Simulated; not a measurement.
Mg3O3 at 3 levels of theory: results, times and hardware

Mg3O3 has 6 atoms, and is taken here with a charge of +1 and with spin multiplicity 2. A run at the PBE0-D4/def2-TZVP level (189 basis functions) finished in 19 s, on 4 threads of an Arm Neoverse V2, building on an earlier run. Every run below took under a minute.

Neighbour distances: Mg–Mg 2.95 Å, Mg–O 1.84 Å. Single points, run with an electronic-structure code. Settings: def2-TZVP (189 functions); unrestricted; no search from other starts; started from an earlier run. Each one ran with 4 threads of an Arm Neoverse V2.

Method     Energy (hartree)  Wall time
PBE-D4     −825.30959        7.5 s
r²SCAN-D4  −825.72502        47 s
PBE0-D4    −825.32786        19 s

No ratio to PBE-D4 is drawn for r²SCAN-D4 or PBE0-D4, because of a start from an earlier run.

The PBE0-D4 run was launched with:
    dft run in.yaml --threads 4 --pin off --events-out ev --progress --plain --max-ram 3916MiB

Each time is the wall time of a single run on a host shared with other jobs, which makes it rough. The times of the program are those of a development build of December 2026. The results hold for the settings shown, and need not be converged.
